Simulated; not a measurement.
# What PBE and PBE0 cost for Cu4S2

Cu4S2 has 6 atoms, and is taken here with a charge of −1 and with spin multiplicity 2. A run at the PBE0-D4/def2-TZVPD level (284 basis functions) took 31 s, on 4 threads of an Arm Neoverse V2.

Neighbour distances: Cu–Cu 2.30 to 2.51 Å, Cu–S 2.15 to 2.32 Å. Single points, computed with an electronic-structure code. Settings: def2-TZVPD (284 functions); unrestricted; no search from other starts. Each one ran with 4 threads of an Arm Neoverse V2.

| Method | Energy (hartree) | Wall time | Notes |
| --- | --- | --- | --- |
| PBE-D4 | −7357.51472 | 16 s | started from an earlier run |
| PBE0-D4 | −7357.53298 | 31 s |  |

No cost ratio is given, since the runs differ in settings.

The PBE0-D4 run was launched with `dft run in.yaml --threads 4 --pin off --events-out ev --progress --plain --max-ram 4787MiB`.

Each time is the wall time of a single run on a host shared with other jobs, which makes it rough. The times of the program are those of a development build of December 2026. Results belong to these settings; their convergence is not shown here.
